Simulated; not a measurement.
Timings for Cs3N: PBE and r²SCAN

The system is a crystal of composition Cs3N. A run at the r²SCAN level (8 atoms, 8×4×4 k mesh) took 36 s, on 1 thread of an AMD EPYC 9R45 (Zen 5). Every run below took under a minute.

Cell: 8 atoms, space group Pmmn, edges of 4.008, 9.113 and 12.125 Å, angles of 90°, 55.36 Å³ per atom. Single points with forces and stress, computed with an electronic-structure code. Settings: no spin polarisation. Each one ran with 1 thread of an AMD EPYC 9R45 (Zen 5).

Method  Basis        k mesh  Gap (eV)  Pressure (GPa)  Largest force (eV/Å)  Wall time
PBE     PAW, 420 eV  6×4×2   none      0.0             0.012                 8.8 s
r²SCAN  PAW, 500 eV  8×4×4   none      −0.3            0.093                 36 s

No ratio is drawn from the two times, since the runs differ in settings.

The r²SCAN run was launched with:
    dft run input.yaml --threads 1 --pin off --max-ram 2560MiB --backend cpu --events-out ev --progress --plain --runs-dir out

Each time is the wall time of a single run on a host shared with other jobs, which makes it rough. The times of the program are those of a development build of December 2026. Results belong to these settings; their convergence is not shown here.
